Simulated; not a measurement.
# How long does r²SCAN take for C4H3BBrCl?

C4H3BBrCl (SMILES ClC1=C(Br)BC=C1) has 10 atoms, and is taken here as neutral and with spin multiplicity 1. A run at the r²SCAN-D4/def2-SVP level (135 basis functions) finished in 2.8 s, on 2 threads of an Intel Xeon Platinum 8259CL (Cascade Lake). Every run below took under ten seconds.

Neighbour distances include: C–Br 1.89 Å, C–Cl 1.70 Å, C–C 1.34 to 1.49 Å, B–C 1.56 to 1.57 Å. Single points, run with an electronic-structure code. Hardware for each run: 2 threads of an Intel Xeon Platinum 8259CL (Cascade Lake).

| Method | Basis | Energy (hartree) | HOMO–LUMO gap (eV) | Wall time | Notes |
| --- | --- | --- | --- | --- | --- |
| r²SCAN-D4 | def2-SVP (135 functions) | −3212.64122 | 1.55 | 2.8 s | no search from other starts |
| HF | STO-3G (55 functions) | −3174.91727 | – | 0.60 s |  |

No cost ratio is given, since the runs differ in settings.

The r²SCAN-D4/def2-SVP run was launched with `dft run input.yaml --threads 2 --pin off --max-ram 5220MiB --events-out events.jsonl --progress --plain --runs-dir runs`.

Each time is the wall time of a single run on a host shared with other jobs, which makes it rough. The times of the program are those of a development build of December 2026. Unless noted, its times include a search for a lower state from other starts. The results hold for the settings shown, and need not be converged.
